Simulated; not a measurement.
Timings for BN: PBEsol and HSE06

The system is a periodic cell of composition BN. A run at the HSE06 level (64 atoms, 1×1×1 shifted k mesh) needed 54 s, on one NVIDIA H100 GPU and 2 threads of an AMD EPYC 7R13 (Zen 3). Every run below took under a minute.

Cell: 64 atoms, space group P1, edges of 7.212 Å, angles of 90°, 5.86 Å³ per atom. Single points with forces, populations and analysis of states, computed with an electronic-structure code. Settings: plane waves to 420 eV with PAW; a 1×1×1 shifted k mesh; no spin polarisation; symmetry off. Hardware for each run: one NVIDIA H100 GPU and 2 threads of an AMD EPYC 7R13 (Zen 3).

Method  Gap (eV)  Largest force (eV/Å)  Wall time  Notes
PBEsol  1.32      79.347                21 s       also stress
HSE06   2.41      80.817                54 s

No cost ratio is given, since the runs differ in settings. The gap is 1.09 eV wider with HSE06 than with PBEsol. The forces show that the atoms are well away from equilibrium. A busy host probably lengthened the runs of PBEsol and HSE06.

The HSE06 run was launched with:
    dft run in.yaml --threads 2 --pin off --max-ram 30400MiB --runs-dir r --events-out ev --progress --plain --backend cuda --devices 0, --max-vram 18GiB

Times are wall-clock times, each measured once on a shared host, where other jobs can slow it. Other jobs may have used the GPU too. The times of the program are those of a development build of December 2026. Gaps are read on the k mesh, which can miss the band edges. The 1×1×1 mesh is coarse, and a denser one would cost more. Results belong to these settings; their convergence is not shown here.
